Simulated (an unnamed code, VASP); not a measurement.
# GaBAs2: results and run times by method

The system is a crystal of composition GaBAs2. A run at the HSE06 level (8 atoms, 4×4×2 k mesh) took 2.7 min in the unnamed code, on 4 threads of an Arm Neoverse V1.

Cell: 8 atoms, space group Cm, edges of 6.344, 6.344 and 6.487 Å, angles of 98.9°, 98.9° and 33.6°, 17.83 Å³ per atom. Single points with forces, stress and bands on a path, run with the unnamed code. Settings: no spin polarisation. Each one ran with 4 threads of an Arm Neoverse V1.
- PBE (plane waves to 420 eV with PAW; 8×8×4 mesh): 26 s; gap 0.62 eV, pressure 2.5 GPa, largest force 0.221 eV/Å
- r²SCAN (plane waves to 500 eV with PAW; 8×8×4 mesh): 39 s; gap 0.87 eV, pressure 0.0 GPa, largest force 0.006 eV/Å
- HSE06 (plane waves to 420 eV with PAW; 4×4×2 mesh): 2.7 min; gap 1.32 eV, pressure −0.1 GPa, largest force 0.170 eV/Å
- PBE0 (plane waves to 420 eV with PAW; 4×4×2 mesh; also fields on a grid): 2.7 min; gap 2.00 eV, pressure −0.3 GPa, largest force 0.151 eV/Å

No ratio to PBE is drawn for r²SCAN, HSE06 or PBE0, since the runs differ in settings.

Starting cell: 8 atoms, space group Cm, edges of 3.666, 6.344 and 6.484 Å, angles of 98.9°, 90° and 106.8°, 17.81 Å³ per atom. Relaxation of cell and atoms, computed with VASP 6.6.1. Settings: plane waves to 550 eV with PAW (As, B, Ga_d); an 8×8×4 k mesh; no spin polarisation; r²SCAN with 1 MPI rank on an Intel Xeon. Result: relaxed volume 17.84 Å³/atom, gap 0.86 eV.

The HSE06 run was launched with `dft run input.yaml --threads 4 --pin off --max-ram 6451MiB --backend cpu --events-out ev --progress --plain --runs-dir out`.

Times are wall-clock times, each measured once on a host shared with other jobs, which makes it rough. The times of the unnamed code are those of a development build of December 2026. Gaps are read on the k mesh, which can miss the band edges. Results belong to these settings; their convergence is not shown here.
